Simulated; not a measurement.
# Timings for BaTe2: PBE, HSE06 and more

The system is a crystal of composition BaTe2. A run at the HSE06 level (6 atoms, 4×4×4 k mesh) took 4.5 min, on 4 threads of an Arm Neoverse V1. Every run below took under five minutes.

Cell: 6 atoms, space group I4/mcm, edges of 6.830 Å, angles of 115.9°, 115.9° and 97.3°, 39.55 Å³ per atom. Single points with forces and stress, computed with an electronic-structure code. Settings: a 4×4×4 k mesh; no spin polarisation.

| Method | Basis | Gap (eV) | Pressure (GPa) | Largest force (eV/Å) | Wall time | Hardware | Notes |
| --- | --- | --- | --- | --- | --- | --- | --- |
| PBE | PAW, 420 eV | 0.47 | 0.2 | 0.195 | 9.4 s | 4 threads, Intel Xeon at 2.5 GHz (Skylake/Cascade Lake) |  |
| r²SCAN | PAW, 500 eV | 0.77 | 0.0 | 0.000 | 12 s | 2 threads, Arm Neoverse V1 |  |
| HSE06 | PAW, 420 eV | 1.13 | −0.4 | 0.119 | 4.5 min | 4 threads, Arm Neoverse V1 | also bands on a path and fields on a grid |
| PBE0 | PAW, 420 eV | 1.78 | −0.5 | 0.146 | 4.5 min | 4 threads, Arm Neoverse V1 | also bands on a path |

No ratio to PBE is drawn for r²SCAN, HSE06 or PBE0, since the runs differ in hardware and settings. From PBE to HSE06 the gap goes from 0.47 to 1.13 eV.

Starting cell: 6 atoms, space group I4/mcm, edges of 6.842 Å, angles of 116.3°, 116.3° and 96.5°, 39.57 Å³ per atom. Relaxations of cell and atoms, computed with an electronic-structure code. Settings: a 4×4×4 k mesh; no spin polarisation. Each one ran with 4 threads of an Arm Neoverse V1.

| Method | Basis | Relaxed volume (Å³/atom) | Gap (eV) | Wall time | Notes |
| --- | --- | --- | --- | --- | --- |
| LDA | PAW, 420 eV | 36.05 | 0.25 | 10 s |  |
| r²SCAN | PAW, 500 eV | 39.55 | 0.77 | 23 s | also fields on a grid |

No cost ratio is given, since the runs differ in settings.

The HSE06 run was launched with `dft run input.yaml --threads 4 --pin off --max-ram 5529MiB --backend cpu --events-out ev --progress --plain --runs-dir out`.

Each time is the wall time of a single run on a shared host, where other jobs can slow it. The program was a development build of December 2026, and later builds may differ in speed. Gaps are read on the k mesh, which can miss the band edges. Results belong to these settings; their convergence is not shown here.
